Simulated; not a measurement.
# CH4OSi2: results and run times by method

CH4OSi2 (SMILES OC#[Si][SiH3]) has 8 atoms, and is taken here as neutral and with spin multiplicity 1. A geometry optimisation at the PBE0-D4/def2-TZVP level (160 basis functions) finished in 2.1 min, on 2 threads of an Arm Neoverse V1. Every run below took under five minutes.

Neighbour distances at the start include: Si–Si 2.27 Å, Si–C 1.72 Å, C–O 1.36 Å, Si–H 1.47 Å. Geometry optimisations, computed with an electronic-structure code.
- PBE-D4 (def2-SVP, 84 functions): 91 s on 1 thread of an Arm Neoverse V1; energy −693.92791 hartree, dipole 2.20 D
- PBE0-D4 (def2-TZVP, 160 functions): 2.1 min on 2 threads of an Arm Neoverse V1; energy −694.31414 hartree, dipole 1.85 D

No cost ratio is given, since the runs differ in hardware and settings.

The PBE0-D4/def2-TZVP run was launched with `dft run in.yaml --threads 2 --pin off --events-out ev --progress --plain --max-ram 4352MiB`.

Times are wall-clock times, each measured once on a host shared with other jobs, which makes it rough. The program was a development build of December 2026, and later builds may differ in speed. Unless noted, its times include a search for a lower state from other starts. The results hold for the settings shown, and need not be converged.
